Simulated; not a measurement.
# The cost of calculations on GeO2

GeO2 has 3 atoms, and is taken here with a charge of −1 and with spin multiplicity 2. A run at the CCSD(T)/def2-TZVPPD level (134 basis functions) finished in 9.5 s, on 4 threads of an Arm Neoverse V2, building on an earlier run. Every run below took under ten seconds.

Neighbour distances: Ge–O 1.72 Å. Single points, run with an electronic-structure code. Settings: unrestricted; no search from other starts; started from an earlier run. Hardware for each run: 4 threads of an Arm Neoverse V2.

| Method | Basis | Energy (hartree) | Correlation energy (hartree) | Wall time | Notes |
| --- | --- | --- | --- | --- | --- |
| PBE-D4 | def2-TZVPD (134 functions) | −2227.10597 | – | 1.3 s |  |
| r²SCAN-D4 | def2-TZVPD (134 functions) | −2227.47823 | – | 3.0 s |  |
| HF | def2-TZVPD (134 functions) | −2225.14685 | – | 1.9 s |  |
| B3LYP-D4 | def2-TZVPD (134 functions) | −2227.60594 | – | 1.9 s |  |
| r²SCAN0-D4 | def2-TZVPD (134 functions) | −2227.41817 | – | 3.7 s |  |
| ωB97M-V | def2-TZVPD (134 functions) | −2227.39935 | – | 5.5 s |  |
| PBE-QIDH | def2-TZVPD (134 functions) | −2226.77619 | – | 2.5 s | 11 frozen orbitals |
| MP2 | def2-TZVPD (134 functions) | −2225.88914 | −0.74226 | 1.4 s | 11 frozen orbitals |
| RPA@PBE | def2-TZVPD (134 functions) | −2226.17904 | −1.10052 | 2.0 s | 11 frozen orbitals |
| CCSD(T) | def2-TZVPPD (134 functions) | −2225.90756 | −0.76068 | 9.5 s | 11 frozen orbitals |

No ratio to PBE-D4/def2-TZVPD is drawn for the higher levels, because of different settings or a start from an earlier run. The highest filled level lies above zero in at least one run, where the extra charge is then held only by the finite basis.

The CCSD(T)/def2-TZVPPD run was launched with `dft run in.yaml --threads 4 --pin off --events-out ev --progress --plain --max-ram 3916MiB`.

Each time is the wall time of a single run on a shared host, where other jobs can slow it. The program was a development build of December 2026, and later builds may differ in speed. The results hold for the settings shown, and need not be converged.
